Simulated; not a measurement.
# AlBSiH2: results and run times by method

AlBSiH2 (SMILES [Al][B]=[SiH2]) has 5 atoms, and is taken here as neutral and with spin multiplicity 3, which need not be its ground state. A run at the r²SCAN-D4/def2-SVP level (60 basis functions) needed 4.2 s, on 1 thread of an Arm Neoverse V1. Every run below took under ten seconds.

Neighbour distances: B–Si 1.85 Å, Al–B 1.99 Å, Si–H 1.49 Å. Single points, computed with an electronic-structure code. Settings: unrestricted. Each run used 1 thread of an Arm Neoverse V1.
- r²SCAN-D4 (def2-SVP, 60 functions; no search from other starts): 4.2 s; energy −557.55300 hartree
- HF (STO-3G, 25 functions): 0.38 s; energy −549.91238 hartree

No ratio is drawn from the two times, since the runs differ in settings. ⟨S²⟩ of the unrestricted determinant reaches 2.22, against 2.00 for a pure spin state.

The r²SCAN-D4/def2-SVP run was launched with `dft run input.yaml --threads 1 --pin off --max-ram 2610MiB --events-out events.jsonl --progress --plain --runs-dir runs`.

Times are wall-clock times, each measured once on a shared host, where other jobs can slow it. The times of the program are those of a development build of December 2026. Unless noted, its times include a search for a lower state from other starts. The results hold for the settings shown, and need not be converged.
